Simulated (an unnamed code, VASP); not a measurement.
# Timings for IrSn: PBE and r²SCAN

The system is a crystal of composition IrSn. A run at the r²SCAN level (2 atoms, 10×10×10 k mesh) needed 56 s in VASP, with 1 MPI rank on an Intel Xeon Platinum 8259CL (Cascade Lake).

Starting cell: 2 atoms, space group Pm-3m, edges of 3.297 Å, angles of 90°, 17.91 Å³ per atom. Relaxation of cell and atoms, run with the unnamed code. Settings: plane waves to 420 eV with PAW; a 16×16×16 k mesh; no spin polarisation; PBE. Result: relaxed volume 17.83 Å³/atom, no gap.

Another cell: 2 atoms, space group Pm-3m, edges of 3.215 Å, angles of 90°, 16.61 Å³ per atom. Single point, computed with VASP 6.6.1. Settings: plane waves to 520 eV with PAW (Ir, Sn_d); a 10×10×10 k mesh; no spin polarisation. r²SCAN took 56 s with 1 MPI rank on an Intel Xeon Platinum 8259CL (Cascade Lake). Result: no gap, pressure 9.7 GPa.

The time of r²SCAN includes a first step with PBE, which took 13 s.

Each step of the r²SCAN run was launched with `mpirun -np 1 vasp_std > vasp.out`.

Each time is the wall time of a single run on a shared host, where other jobs can slow it. The results hold for the settings shown, and need not be converged.
